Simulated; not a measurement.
# What PBE and CCSD(T) cost for C4H9CuS

C4H9CuS has 15 atoms, and is taken here with a charge of +1 and with spin multiplicity 2. A run at the CCSD(T)/def2-SVP level (150 basis functions) needed 2.9 min, on 4 threads of an Arm Neoverse V2, building on an earlier run. Every run below took under five minutes.

Neighbour distances include: Cu–S 2.22 Å, Cu–C 1.88 Å, C–S 1.82 Å, C–C 1.35 Å. Single points, computed with an electronic-structure code. Settings: unrestricted; no search from other starts. Hardware for each run: 4 threads of an Arm Neoverse V2.
- PBE-D4 (def2-TZVP, 260 functions; started from an earlier run): 10 s; energy −2195.71091 hartree
- r²SCAN-D4 (def2-TZVP, 260 functions; started from an earlier run): 21 s; energy −2196.19896 hartree
- PBE0-D4 (def2-TZVP, 260 functions): 25 s; energy −2195.75530 hartree
- CCSD(T) (def2-SVP, 150 functions; 18 frozen orbitals; started from an earlier run): 2.9 min; energy −2193.48403 hartree, correlation energy −1.04338 hartree

No ratio to PBE-D4/def2-TZVP is drawn for r²SCAN-D4/def2-TZVP, PBE0-D4/def2-TZVP or CCSD(T)/def2-SVP, because of different settings or a start from an earlier run. The T1 diagnostic reaches 0.077, so coupled cluster is less dependable here than usual.

The CCSD(T)/def2-SVP run was launched with `dft run in.yaml --threads 4 --pin off --events-out ev --progress --plain --max-ram 4787MiB`.

Times are wall-clock times, each measured once on a shared host, where other jobs can slow it. The times of the program are those of a development build of December 2026. Results belong to these settings; their convergence is not shown here.
